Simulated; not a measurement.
# How long does r²SCAN take for GaAlSiH4O?

GaAlSiH4O has 8 atoms, and is taken here as neutral and with spin multiplicity 1. A run at the r²SCAN-D4/def2-SVP level (102 basis functions) finished in 1.0 s, on 2 threads of an Intel Xeon 6975P-C (Granite Rapids).

Neighbour distances include: Ga–Al 2.96 Å, Ga–O 1.96 Å, Al–Si 2.58 Å, Si–O 1.63 Å. Single points, run with an electronic-structure code. Each one ran with 2 threads of an Intel Xeon 6975P-C (Granite Rapids).
- r²SCAN-D4 (def2-SVP, 102 functions; no search from other starts): 1.0 s; energy −2533.82072 hartree, HOMO–LUMO gap 2.15 eV
- HF (STO-3G, 45 functions): 0.80 s; energy −2501.57087 hartree

No cost ratio is given, since the runs differ in settings.

The r²SCAN-D4/def2-SVP run was launched with `dft run input.yaml --threads 2 --pin off --max-ram 4350MiB --events-out events.jsonl --progress --plain --runs-dir runs`.

Each time is the wall time of a single run on a host shared with other jobs, which makes it rough. The times of the program are those of a development build of December 2026. Unless noted, its times include a search for a lower state from other starts. The results hold for the settings shown, and need not be converged.
